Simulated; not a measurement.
# How long does r²SCAN take for NH3S2O?

NH3S2O (SMILES NS[SH]=O) has 7 atoms, and is taken here as neutral and with spin multiplicity 1. A run at the r²SCAN-D4/def2-SVP level (79 basis functions) finished in 1.4 s, on 2 threads of an Intel Xeon 6975P-C (Granite Rapids). Every run below took under ten seconds.

Neighbour distances include: S–S 2.21 Å, S–O 1.46 Å, N–S 1.67 Å, S–H 1.42 Å. Single points, run with an electronic-structure code. Hardware for each run: 2 threads of an Intel Xeon 6975P-C (Granite Rapids).

| Method | Basis | Energy (hartree) | Wall time | Notes |
| --- | --- | --- | --- | --- |
| r²SCAN-D4 | def2-SVP (79 functions) | −927.61517 | 1.4 s | no search from other starts |
| HF | STO-3G (31 functions) | −915.46303 | 0.18 s |  |

No cost ratio is given, since the runs differ in settings.

The r²SCAN-D4/def2-SVP run was launched with `dft run input.yaml --threads 2 --pin off --max-ram 4350MiB --events-out events.jsonl --progress --plain --runs-dir runs`.

Each time is the wall time of a single run on a host shared with other jobs, which makes it rough. The times of the program are those of a development build of December 2026. Unless noted, its times include a search for a lower state from other starts. The results hold for the settings shown, and need not be converged.
